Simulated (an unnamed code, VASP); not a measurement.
# How long does HSE06 take for Ge63?

The system is a supercell of composition Ge63. A run at the HSE06 level (63 atoms, 1×1×1 shifted k mesh) finished in 44 s in the unnamed code, on one NVIDIA GB200 GPU and 8 threads of an Arm Neoverse V2.

Cell: 63 atoms, edges of 11.351 Å, angles of 90°, 23.22 Å³ per atom. Single point with forces, populations and analysis of states, computed with the unnamed code. Settings: plane waves to 420 eV with PAW; a 1×1×1 shifted k mesh; no spin polarisation; symmetry off. HSE06 took 44 s on one NVIDIA GB200 GPU and 8 threads of an Arm Neoverse V2. Result: largest force 0.181 eV/Å.

At one k point in this cell, the results of HSE06 may be off.

Cell: 63 atoms, edges of 11.351 Å, angles of 90°, 23.22 Å³ per atom. Its atoms' positions may differ from those above. Single point with forces, stress and fields on a grid, run with VASP 6.6.1. Settings: plane waves to 520 eV with PAW (Ge_d); a 1×1×1 shifted k mesh; no spin polarisation; symmetry off. PBEsol result: gap 0.48 eV, pressure −1.3 GPa, largest force 0.356 eV/Å.

The HSE06 run was launched with `dft run in.yaml --threads 8 --pin off --max-ram 118750MiB --runs-dir r --events-out ev --progress --plain --backend cuda --devices 0, --max-vram 170GiB`.

Each time is the wall time of a single run on a shared host, where other jobs can slow it. Other jobs may have used the GPU too. The unnamed code was a development build of December 2026, and later builds may differ in speed. Gaps lie between the cell's highest filled and lowest empty level on the k mesh. The results hold for the settings shown, and need not be converged.
